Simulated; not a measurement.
# MgMn3Cd2O8: results and run times by method

The system is a crystal of composition MgMn3Cd2O8. A run at the r²SCAN level (14 atoms, 7×7×7 k mesh) took 16 min, on 1 thread of an Arm Neoverse V2.

Cell: 14 atoms, space group C2/m, edges of 6.393, 6.393 and 5.319 Å, angles of 101.7°, 101.7° and 54.9°, 12.36 Å³ per atom. Single points with forces, stress, populations and field gradients, run with an electronic-structure code. Settings: spin-polarised. Hardware for each run: 1 thread of an Arm Neoverse V2.

| Method | Basis | k mesh | Gap (eV) | Pressure (GPa) | Largest force (eV/Å) | Net moment (μB) | Wall time |
| --- | --- | --- | --- | --- | --- | --- | --- |
| PBE | PAW, 420 eV | 6×6×6 | none | −4.0 | 0.446 | 11.00 | 5.4 min |
| r²SCAN | PAW, 500 eV | 7×7×7 | none | −8.6 | 0.648 | 11.00 | 16 min |

No cost ratio is given, since the runs differ in settings.

The r²SCAN run was launched with `dft run input.yaml --threads 1 --pin off --max-ram 3072MiB --backend cpu --events-out ev --progress --plain --runs-dir out`.

Times are wall-clock times, each measured once on a host shared with other jobs, which makes it rough. The times of the program are those of a development build of December 2026. With spin, its times can include a search for a lower state. Some runs may not have reached the lowest state. The results hold for the settings shown, and need not be converged.
